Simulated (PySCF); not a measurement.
# How long does B3LYP take for C7H6O?

C7H6O (SMILES O=CC=C1C=CC=C1) has 14 atoms, and is taken here as neutral and with spin multiplicity 1. A run at the B3LYP/def2-SVP level (142 basis functions) finished in 7.1 s in PySCF, on 1 thread of an Arm Neoverse V1.

Neighbour distances: C–O 1.21 Å, C–C 1.34 to 1.47 Å, C–H 1.07 to 1.11 Å. NMR calculation, run with PySCF 2.14.0 (with in-house routines). Settings: pcSseg-1 (166 functions); density fitting; continuum solvent, chloroform. B97-2 took 17 s on 1 thread of an Arm Neoverse V1. Result: mean C shielding 38.3 ppm, mean H shielding 24.49 ppm, HOMO–LUMO gap 3.34 eV.

The geometry is the same as above. Single point, computed with PySCF 2.14.0 (with in-house routines). Settings: def2-SVP (142 functions); density fitting; continuum solvent, chloroform. B3LYP took 7.1 s on 1 thread of an Arm Neoverse V1. Result: energy −345.26530 hartree, HOMO–LUMO gap 3.27 eV, dipole 2.98 D.

Times are wall-clock times, each measured once on a host shared with other jobs, which makes it rough. Results belong to these settings; their convergence is not shown here.
